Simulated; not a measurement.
# CH3ClSi at 6 levels of theory: results, times and hardware

CH3ClSi has 6 atoms, and is taken here as neutral and with spin multiplicity 1. A run at the CCSD(T)/def2-TZVPP level (157 basis functions) needed 17 s, on 2 threads of an Arm Neoverse V1.

Neighbour distances: C–Cl 1.79 Å, Si–C 1.90 Å, Si–H 1.53 Å, C–H 1.10 Å. Single points, computed with an electronic-structure code. Settings: def2-TZVPP (157 functions). Hardware for each run: 2 threads of an Arm Neoverse V1.
- PBE-D4: 1.4 s; energy −789.18004 hartree
- r²SCAN-D4: 3.6 s; energy −789.48100 hartree
- B3LYP-D4: 2.0 s; energy −789.61583 hartree
- PBE0-D4: 2.0 s; energy −789.24807 hartree, HOMO–LUMO gap 3.93 eV
- ωB97M-V: 6.5 s; energy −789.50501 hartree
- CCSD(T) (11 frozen orbitals): 17 s; energy −788.54500 hartree, correlation energy −0.53095 hartree

With matching settings and hardware, r²SCAN-D4 took about 2.5 times as long as PBE-D4, ωB97M-V about 4.5 times and CCSD(T) about 11 times.

The CCSD(T) run was launched with `dft run in.yaml --threads 2 --pin off --events-out ev --progress --plain --max-ram 4352MiB`.

Each time is the wall time of a single run on a shared host, where other jobs can slow it. The program was a development build of December 2026, and later builds may differ in speed. Unless noted, its times include a search for a lower state from other starts. The results hold for the settings shown, and need not be converged.
